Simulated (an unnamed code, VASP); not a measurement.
# The cost of calculations on Li3CuS2

The system is a crystal of composition Li3CuS2. A relaxation of cell and atoms at the r²SCAN+rVV10 level (12 atoms, 6×6×6 k mesh) needed 78 s in the unnamed code, on 4 threads of an Arm Neoverse V1.

Starting cell: 12 atoms, space group Ibam, edges of 6.914 Å, angles of 131.8°, 72.9° and 128.8°, 15.63 Å³ per atom. Relaxation of cell and atoms, run with the unnamed code. Settings: plane waves to 500 eV with PAW; a 6×6×6 k mesh; no spin polarisation. r²SCAN+rVV10 took 78 s on 4 threads of an Arm Neoverse V1. Result: relaxed volume 15.80 Å³/atom, gap 2.15 eV.

The cell is the same as at the start above. Single point with forces and stress, run with VASP 6.6.1. Settings: plane waves to 750 eV with PAW (Cu, Li_sv, S); a 6×6×6 k mesh; no spin polarisation; PBEsol. Result: gap 1.84 eV, pressure 0.0 GPa, largest force 0.018 eV/Å.

The r²SCAN+rVV10 run was launched with `dft run input.yaml --threads 4 --pin off --max-ram 4608MiB --backend cpu --events-out ev --progress --plain --runs-dir out`.

Times are wall-clock times, each measured once on a shared host, where other jobs can slow it. The times of the unnamed code are those of a development build of December 2026. Gaps are read on the k mesh, which can miss the band edges. The results hold for the settings shown, and need not be converged.
